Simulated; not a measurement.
# C4H3BrF2O2 at 3 levels of theory: results, times and hardware

C4H3BrF2O2 (SMILES COC(=O)C(Br)=C(F)F) has 12 atoms, and is taken here as neutral and with spin multiplicity 1. A run at the CCSD(T)/def2-SVP level (159 basis functions) finished in 97 s, on 4 threads of an Arm Neoverse V1.

Neighbour distances include: C–Br 1.90 Å, C–F 1.30 to 1.31 Å, C–O 1.21 to 1.43 Å, C–C 1.35 to 1.49 Å. Single points, run with an electronic-structure code. Each run used 4 threads of an Arm Neoverse V1.

| Method | Basis | Energy (hartree) | Correlation energy (hartree) | Wall time | Notes |
| --- | --- | --- | --- | --- | --- |
| MP2 | def2-TZVPP (338 functions) | −3076.27103 | −1.86043 | 14 s | 17 frozen orbitals |
| CCSD(T) | def2-SVP (159 functions) | −3075.04248 | −1.55318 | 97 s | 17 frozen orbitals |

No cost ratio is given, since the runs differ in settings.

Another geometry was used too. Neighbour distances include: C–Br 1.88 Å, C–F 1.31 to 1.32 Å, C–O 1.20 to 1.42 Å, C–C 1.33 to 1.49 Å. Single point, run with an electronic-structure code. Settings: def2-SVP (159 functions); no search from other starts. r²SCAN-D4 took 2.5 s on 4 threads of an Arm Neoverse V1. Result: energy −3077.54961 hartree.

The CCSD(T)/def2-SVP run was launched with `dft run input.yaml --threads 4 --pin off --max-ram 7830MiB --events-out events.jsonl --progress --plain --runs-dir runs`.

Each time is the wall time of a single run on a shared host, where other jobs can slow it. The program was a development build of December 2026, and later builds may differ in speed. Unless noted, its times include a search for a lower state from other starts. Results belong to these settings; their convergence is not shown here.
